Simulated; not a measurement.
How long does r²SCAN take for Al2NH4O?

Al2NH4O has 8 atoms, and is taken here with a charge of −1 and with spin multiplicity 1. A run at the r²SCAN-D4/def2-SVPD level (123 basis functions) took 1.6 s, on 2 threads of an Intel Xeon 6975P-C (Granite Rapids). Every run below took under ten seconds.

Neighbour distances: Al–Al 2.61 Å, Al–O 1.60 Å, N–H 1.01 to 1.02 Å. No bond of normal length joins Al2O, NH3 and H, which come within 1.94 Å. Single points, run with an electronic-structure code. Each one ran with 2 threads of an Intel Xeon 6975P-C (Granite Rapids).

Method     Basis                      Energy (hartree)  HOMO–LUMO gap (eV)  Wall time  Notes
r²SCAN-D4  def2-SVPD (123 functions)  −616.88734        2.17                1.6 s      no search from other starts
HF         STO-3G (32 functions)      −607.50396        –                   0.10 s

No cost ratio is given, since the runs differ in settings.

The r²SCAN-D4/def2-SVPD run was launched with:
    dft run input.yaml --threads 2 --pin off --max-ram 4350MiB --events-out events.jsonl --progress --plain --runs-dir runs

Each time is the wall time of a single run on a shared host, where other jobs can slow it. The times of the program are those of a development build of December 2026. Unless noted, its times include a search for a lower state from other starts. The results hold for the settings shown, and need not be converged.
